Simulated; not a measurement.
What PBE and RPA@PBE cost for MnNH2

MnNH2 has 4 atoms, and is taken here as neutral and with spin multiplicity 1. A run at the RPA@PBE/def2-TZVPP level (123 basis functions) took 53 s, on one NVIDIA H100 GPU and 2 threads of an AMD EPYC 7R13 (Zen 3). Every run below took under five minutes.

Neighbour distances: Mn–N 1.75 Å, N–H 1.01 Å. Single points, run with an electronic-structure code. Settings: def2-TZVPP (123 functions); unrestricted.

Method   Energy (hartree)  Correlation energy (hartree)  Wall time  Hardware                                            Notes
PBE      −1206.59207       –                             49 s       1 × NVIDIA H100 + 2 threads, AMD EPYC 7R13 (Zen 3)
r²SCAN   −1206.84049       –                             58 s       1 × NVIDIA H100 + 2 threads, AMD EPYC 7R13 (Zen 3)
HF       −1205.31638       –                             94 s       1 thread, AMD EPYC 7R13 (Zen 3)
B3LYP    −1206.91519       –                             60 s       1 × NVIDIA H100 + 2 threads, AMD EPYC 7R13 (Zen 3)
PBE0     −1206.59302       –                             36 s       1 × NVIDIA H100 + 2 threads, AMD EPYC 7R13 (Zen 3)
ωB97M-V  −1206.77451       –                             59 s       1 × NVIDIA H100 + 2 threads, AMD EPYC 7R13 (Zen 3)
B2PLYP   −1206.54988       –                             27 s       1 × NVIDIA H100 + 2 threads, AMD EPYC 7R13 (Zen 3)  10 frozen orbitals
RPA@PBE  −1205.93911       −0.75123                      53 s       1 × NVIDIA H100 + 2 threads, AMD EPYC 7R13 (Zen 3)  10 frozen orbitals

No ratio to PBE is drawn for the higher levels, because of searches for a lower state. ⟨S²⟩ of the unrestricted determinant reaches 2.90, against 0.00 for a pure spin state.

The RPA@PBE run was launched with:
    dft run in.yaml --threads 2 --pin off --events-out ev --progress --plain --max-ram 24576MiB --backend cuda --devices 0, --max-vram 18GiB

Times are wall-clock times, each measured once on a shared host, where other jobs can slow it. Other jobs may have used the GPU too. The times of the program are those of a development build of December 2026. Unless noted, its times include a search for a lower state from other starts. Results belong to these settings; their convergence is not shown here.
